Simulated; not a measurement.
# GeTe2 at 11 levels of theory: results, times and hardware

GeTe2 has 3 atoms, and is taken here with a charge of −1 and with spin multiplicity 4, which need not be its ground state. A run at the CCSD(T)/def2-SVPD level (108 basis functions) needed 26 s, on 4 threads of an Arm Neoverse N1, building on an earlier run. Every run below took under a minute.

Neighbour distances: Ge–Te 2.56 Å. Single points, computed with an electronic-structure code. Settings: unrestricted; no search from other starts. Hardware for each run: 4 threads of an Arm Neoverse N1.

| Method | Basis | Energy (hartree) | Correlation energy (hartree) | Wall time | Notes |
| --- | --- | --- | --- | --- | --- |
| BLYP-D4 | def2-TZVPD (172 functions) | −2613.11125 | – | 7.0 s | core potential; started from an earlier run |
| PBE-D4 | def2-TZVPD (172 functions) | −2612.82423 | – | 6.0 s | core potential; started from an earlier run |
| r²SCAN-D4 | def2-TZVPD (172 functions) | −2613.34590 | – | 13 s | core potential; started from an earlier run |
| HF | STO-3G (72 functions) | −15145.96136 | – | 2.1 s |  |
| BHLYP-D4 | def2-TZVPD (172 functions) | −2613.01268 | – | 23 s | core potential; started from an earlier run |
| PBE0-D4 | def2-TZVPD (172 functions) | −2612.90611 | – | 10 s | core potential; started from an earlier run |
| r²SCANh-D4 | def2-TZVPD (172 functions) | −2613.31546 | – | 16 s | core potential; started from an earlier run |
| PBE-QIDH | def2-TZVPD (172 functions) | −2612.23750 | – | 19 s | 17 frozen orbitals; core potential; started from an earlier run |
| MP2 | def2-TZVPD (172 functions) | −2610.57956 | −1.11573 | 10 s | 17 frozen orbitals; core potential; started from an earlier run |
| RPA@PBE | def2-TZVPD (172 functions) | −2610.88932 | −1.48674 | 12 s | 17 frozen orbitals; core potential; started from an earlier run |
| CCSD(T) | def2-SVPD (108 functions) | −2609.64726 | −0.46441 | 26 s | 17 frozen orbitals; core potential; started from an earlier run |

No ratio to PBE-D4/def2-TZVPD is drawn for the higher levels, because of different settings or a start from an earlier run. The highest filled level lies above zero in at least one run, where the extra charge is then held only by the finite basis.

The CCSD(T)/def2-SVPD run was launched with `dft run in.yaml --threads 4 --pin off --events-out ev --progress --plain --max-ram 3916MiB`.

Times are wall-clock times, each measured once on a host shared with other jobs, which makes it rough. The times of the program are those of a development build of December 2026. Results belong to these settings; their convergence is not shown here.
